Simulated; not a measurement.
# How long does r²SCAN take for C2H4BNa?

C2H4BNa has 8 atoms, and is taken here as neutral and with spin multiplicity 1. A run at the r²SCAN-D4/def2-SVP level (77 basis functions) needed 2.3 s, on 1 thread of an Arm Neoverse V1.

Neighbour distances include: Na–C 2.41 to 2.43 Å, Na–B 2.31 Å, C–C 1.32 Å, B–C 1.58 Å. Single points, computed with an electronic-structure code. Hardware for each run: 1 thread of an Arm Neoverse V1.

| Method | Basis | Energy (hartree) | Wall time | Notes |
| --- | --- | --- | --- | --- |
| r²SCAN-D4 | def2-SVP (77 functions) | −265.44973 | 2.3 s | no search from other starts |
| HF | STO-3G (28 functions) | −261.27167 | 0.16 s |  |

No cost ratio is given, since the runs differ in settings.

The r²SCAN-D4/def2-SVP run was launched with `dft run input.yaml --threads 1 --pin off --max-ram 2610MiB --events-out events.jsonl --progress --plain --runs-dir runs`.

Each time is the wall time of a single run on a host shared with other jobs, which makes it rough. The program was a development build of December 2026, and later builds may differ in speed. Unless noted, its times include a search for a lower state from other starts. Results belong to these settings; their convergence is not shown here.
